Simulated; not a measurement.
# C3H6ClFO at 11 levels of theory: results, times and hardware

C3H6ClFO (SMILES CCC(O)(F)Cl) has 12 atoms, and is taken here as neutral and with spin multiplicity 1. A run at the CCSD(T)/def2-TZVPP level (281 basis functions) needed 6.7 min, on 4 threads of an Arm Neoverse V1.

Neighbour distances include: C–Cl 1.82 Å, C–F 1.37 Å, C–O 1.35 Å, C–C 1.51 Å. Single points, computed with an electronic-structure code. Each one ran with 4 threads of an Arm Neoverse V1.

| Method | Basis | Energy (hartree) | Correlation energy (hartree) | HOMO–LUMO gap (eV) | Dipole (D) | Wall time | Notes |
| --- | --- | --- | --- | --- | --- | --- | --- |
| BLYP-D4 | def2-TZVPP (281 functions) | −753.28155 | – | 6.57 | – | 2.6 s |  |
| revPBE-D4 | def2-TZVPP (281 functions) | −753.20005 | – | 6.68 | – | 2.9 s |  |
| B97M-V | def2-TZVPP (281 functions) | −753.17650 | – | 7.51 | – | 12 s |  |
| r²SCAN-D4 | def2-TZVPP (281 functions) | −753.17610 | – | 7.31 | 1.00 | 6.0 s | also forces |
| HSE06-D4 | def2-TZVPP (281 functions) | −752.86864 | – | 8.53 | – | 5.0 s |  |
| PBE0-D4 | def2-TZVPP (281 functions) | −752.89127 | – | 9.32 | – | 4.7 s |  |
| r²SCAN0-D4 | def2-TZVPP (281 functions) | −753.13707 | – | 9.76 | – | 8.0 s |  |
| PBE-QIDH | def2-TZVPP (281 functions) | −752.76263 | – | – | – | 7.5 s | 10 frozen orbitals |
| MP2 | aug-cc-pVDZ (196 functions) | −751.94927 | −0.99387 | – | – | 8.5 s | 10 frozen orbitals; also forces |
| RPA@PBE | def2-TZVPP (281 functions) | −752.86806 | −1.89314 | – | – | 7.0 s | 10 frozen orbitals |
| CCSD(T) | def2-TZVPP (281 functions) | −752.32851 | −1.28447 | – | – | 6.7 min | 10 frozen orbitals |

With matching settings and hardware, PBE-QIDH/def2-TZVPP took about 2.9 times as long as BLYP-D4/def2-TZVPP, RPA@PBE/def2-TZVPP about 2.7 times and CCSD(T)/def2-TZVPP about 150 times. No ratio to BLYP-D4/def2-TZVPP is drawn for r²SCAN-D4/def2-TZVPP or MP2/aug-cc-pVDZ, since the runs differ in settings.

The CCSD(T)/def2-TZVPP run was launched with `dft run in.yaml --threads 4 --pin off --events-out ev --progress --plain --max-ram 10444MiB`.

Times are wall-clock times, each measured once on a host shared with other jobs, which makes it rough. The times of the program are those of a development build of December 2026. Unless noted, its times include a search for a lower state from other starts. The results hold for the settings shown, and need not be converged.
